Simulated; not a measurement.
# The cost of calculations on H2Se2

H2Se2 has 4 atoms, and is taken here as neutral and with spin multiplicity 1. A run at the CCSD(T)/def2-TZVPP level (124 basis functions) finished in 7.5 s, on 2 threads of an Arm Neoverse V2. Every run below took under ten seconds.

Neighbour distances: Se–Se 2.26 Å, Se–H 1.49 Å. Single points, run with an electronic-structure code. Settings: def2-TZVPP (124 functions). Hardware for each run: 2 threads of an Arm Neoverse V2.
- PBE-D4: 1.2 s; energy −4803.55891 hartree
- r²SCAN-D4: 3.0 s; energy −4804.25279 hartree
- B3LYP-D4: 1.7 s; energy −4804.35435 hartree
- PBE0-D4: 1.8 s; energy −4803.70952 hartree, HOMO–LUMO gap 4.70 eV
- ωB97M-V: 7.5 s; energy −4803.99637 hartree
- CCSD(T) (18 frozen orbitals): 7.5 s; energy −4801.40263 hartree, correlation energy −0.58799 hartree

At the same numerical settings on the same kind of machine, r²SCAN-D4 took about 2.5 times as long as PBE-D4, ωB97M-V about 6.3 times and CCSD(T) about 6.3 times.

The CCSD(T) run was launched with `dft run in.yaml --threads 2 --pin off --events-out ev --progress --plain --max-ram 4352MiB`.

Each time is the wall time of a single run on a host shared with other jobs, which makes it rough. The program was a development build of December 2026, and later builds may differ in speed. Unless noted, its times include a search for a lower state from other starts. The results hold for the settings shown, and need not be converged.
